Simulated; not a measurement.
# MnNH at 9 levels of theory: results, times and hardware

MnNH has 3 atoms, and is taken here as neutral and with spin multiplicity 4, which need not be its ground state. A run at the RPA@PBE/def2-TZVPP level (109 basis functions) took 10 s, on one NVIDIA H100 GPU and 2 threads of an AMD EPYC 7R13 (Zen 3).

Neighbour distances: Mn–N 1.62 Å, N–H 1.02 Å. Single points, run with an electronic-structure code. Settings: def2-TZVPP (109 functions); unrestricted.

| Method | Energy (hartree) | Correlation energy (hartree) | Wall time | Hardware | Notes |
| --- | --- | --- | --- | --- | --- |
| PBE | −1205.99947 | – | 9.5 s | 1 × NVIDIA H100 + 2 threads, AMD EPYC 7R13 (Zen 3) |  |
| B97M-V | −1205.99940 | – | 34 s | 1 × NVIDIA H100 + 2 threads, AMD EPYC 7R13 (Zen 3) |  |
| r²SCAN | −1206.23422 | – | 16 s | 1 × NVIDIA H100 + 2 threads, AMD EPYC 7R13 (Zen 3) |  |
| HF | −1204.78319 | – | 20 s | 1 thread, AMD EPYC 7R13 (Zen 3) |  |
| B3LYP | −1206.31179 | – | 12 s | 1 × NVIDIA H100 + 2 threads, AMD EPYC 7R13 (Zen 3) |  |
| PBE0 | −1205.99492 | – | 11 s | 1 × NVIDIA H100 + 2 threads, AMD EPYC 7R13 (Zen 3) |  |
| ωB97M-V | −1206.18644 | – | 14 s | 1 × NVIDIA H100 + 2 threads, AMD EPYC 7R13 (Zen 3) |  |
| B2PLYP | −1205.95334 | – | 12 s | 1 × NVIDIA H100 + 2 threads, AMD EPYC 7R13 (Zen 3) | 10 frozen orbitals |
| RPA@PBE | −1205.33221 | −0.74914 | 10 s | 1 × NVIDIA H100 + 2 threads, AMD EPYC 7R13 (Zen 3) | 10 frozen orbitals |

No ratio to PBE is drawn for the higher levels, because of searches for a lower state. ⟨S²⟩ of the unrestricted determinant reaches 5.55, against 3.75 for a pure spin state.

The RPA@PBE run was launched with `dft run in.yaml --threads 2 --pin off --events-out ev --progress --plain --max-ram 24576MiB --backend cuda --devices 0, --max-vram 18GiB`.

Each time is the wall time of a single run on a shared host, where other jobs can slow it. Other jobs may have used the GPU too. The program was a development build of December 2026, and later builds may differ in speed. Unless noted, its times include a search for a lower state from other starts. The results hold for the settings shown, and need not be converged.
